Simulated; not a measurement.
# AlSbH3O3Cl3: results and run times by method

AlSbH3O3Cl3 has 11 atoms, and is taken here as neutral and with spin multiplicity 1. A run at the CCSD(T)/def2-SVP level (128 basis functions) took 28 s, on 8 threads of an Arm Neoverse V2.

Neighbour distances include: Sb–Cl 2.36 to 2.86 Å, Sb–O 2.08 Å, Al–Cl 2.23 Å, Al–O 1.70 to 1.87 Å. Single points, computed with an electronic-structure code. Settings: core potential.

| Method | Basis | Energy (hartree) | Dipole (D) | Wall time | Hardware | Notes |
| --- | --- | --- | --- | --- | --- | --- |
| LDA | def2-TZVPP | −2083.79386 | 1.44 | 2.1 s | 1 × NVIDIA H100 + 2 threads, AMD EPYC 7R13 (Zen 3) | also forces |
| PBE-D4 | def2-TZVPP | −2090.34217 | 1.50 | 2.4 s | 1 × NVIDIA H100 + 2 threads, AMD EPYC 7R13 (Zen 3) | also forces |
| B97M-V | def2-TZVPP | −2090.78414 | 1.64 | 3.5 s | 1 × NVIDIA H100 + 2 threads, AMD EPYC 7R13 (Zen 3) | also forces |
| r²SCAN-D4 | def2-TZVPP | −2091.14716 | 1.51 | 2.7 s | 1 × NVIDIA H100 + 2 threads, AMD EPYC 7R13 (Zen 3) | also forces |
| B3LYP-D4 | def2-TZVPP | −2091.43705 | 1.70 | 2.5 s | 1 × NVIDIA H100 + 2 threads, AMD EPYC 7R13 (Zen 3) | also forces |
| PBE0-D4 | def2-TZVPP | −2090.47543 | 1.63 | 2.5 s | 1 × NVIDIA H100 + 2 threads, AMD EPYC 7R13 (Zen 3) | also forces |
| ωB97M-V | def2-TZVPP | −2091.08998 | 1.72 | 4.2 s | 1 × NVIDIA H100 + 2 threads, AMD EPYC 7R13 (Zen 3) | also forces |
| PBE-QIDH | def2-TZVPP | −2089.89880 | – | 2.6 s | 1 × NVIDIA H100 + 2 threads, AMD EPYC 7R13 (Zen 3) |  |
| MP2 | def2-TZVPP | −2088.22545 | – | 2.4 s | 1 × NVIDIA H100 + 2 threads, AMD EPYC 7R13 (Zen 3) |  |
| CCSD(T) | def2-SVP (128 functions) | −2086.85884 | – | 28 s | 8 threads, Arm Neoverse V2 |  |
| CCSD(T) | def2-TZVPP | −2088.32854 | – | 14 s | 1 × NVIDIA H100 + 2 threads, AMD EPYC 7R13 (Zen 3) |  |

No ratio to PBE-D4/def2-TZVPP is drawn for the higher levels, because of different hardware or settings or a GPU on a shared host.

The CCSD(T)/def2-SVP run was launched with `dft run input.yaml --threads 8 --pin off --max-ram 18432MiB --backend cpu --events-out ev --progress --plain --runs-dir out`.

Each time is the wall time of a single run on a shared host, where other jobs can slow it. Other jobs may have used the GPU too. The times of the program are those of a development build of December 2026. Unless noted, its times include a search for a lower state from other starts. The results hold for the settings shown, and need not be converged.
